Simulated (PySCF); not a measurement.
# C7H14Br2: results and run times by method

C7H14Br2 (SMILES CCC(Br)CC(Br)CC) has 23 atoms, and is taken here as neutral and with spin multiplicity 1. An NMR calculation at the PBE0/pcSseg-1 level (271 basis functions) finished in 79 s in PySCF, on 1 thread of an Arm Neoverse V1. Every run below took under five minutes.

Neighbour distances: C–Br 1.98 Å, C–C 1.52 Å, C–H 1.09 Å. NMR calculations, computed with PySCF 2.14.0 (with in-house routines). Settings: density fitting. Each run used 1 thread of an Arm Neoverse V1.

| Method | Basis | Mean C shielding (ppm) | Mean H shielding (ppm) | HOMO–LUMO gap (eV) | Wall time |
| --- | --- | --- | --- | --- | --- |
| CAM-B3LYP | cc-pVDZ (222 functions) | 159.3 | 29.87 | 10.11 | 87 s |
| PBE0 | pcSseg-1 (271 functions) | 147.2 | 29.72 | 7.55 | 79 s |

No cost ratio is given, since the runs differ in settings.

Each time is the wall time of a single run on a shared host, where other jobs can slow it. The results hold for the settings shown, and need not be converged.
